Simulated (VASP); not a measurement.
# How long does r²SCAN take for Hf4Mo4C4?

The system is an interface cell of composition Hf4Mo4C4. A run at the r²SCAN+rVV10 level (12 atoms, 8×8×1 k mesh) finished in 3.1 h in VASP, with 1 MPI rank on an Intel Xeon.

Cell: 12 atoms, edges of 3.289, 3.289 and 25.731 Å, angles of 90°. Single point with forces, stress and fields on a grid, computed with VASP 6.6.1. Settings: plane waves to 520 eV with PAW (C, Hf_pv, Mo_sv); a 10×10×1 k mesh; no spin polarisation. PBE took 48 min with 1 MPI rank on an Intel Xeon. Result: no gap, largest force 0.990 eV/Å.

The forces show that the atoms are well away from equilibrium.

Another structure of this composition: 12 atoms, edges of 3.275, 3.275 and 26.176 Å, angles of 90°. Single point with forces and stress, run with VASP 6.6.1. Settings: plane waves to 580 eV with PAW (C, Hf_pv, Mo_sv); an 8×8×1 k mesh; no spin polarisation. r²SCAN+rVV10 took 3.1 h with 1 MPI rank on an Intel Xeon. Result: no gap, largest force 0.804 eV/Å.

The forces show that the atoms are well away from equilibrium. The time of r²SCAN+rVV10 includes a first step with PBE, which took 61 min.

Each step of the r²SCAN+rVV10 run was launched with `mpirun -np 1 vasp_std > vasp.out`.

Times are wall-clock times, each measured once on a host shared with other jobs, which makes it rough. The results hold for the settings shown, and need not be converged.
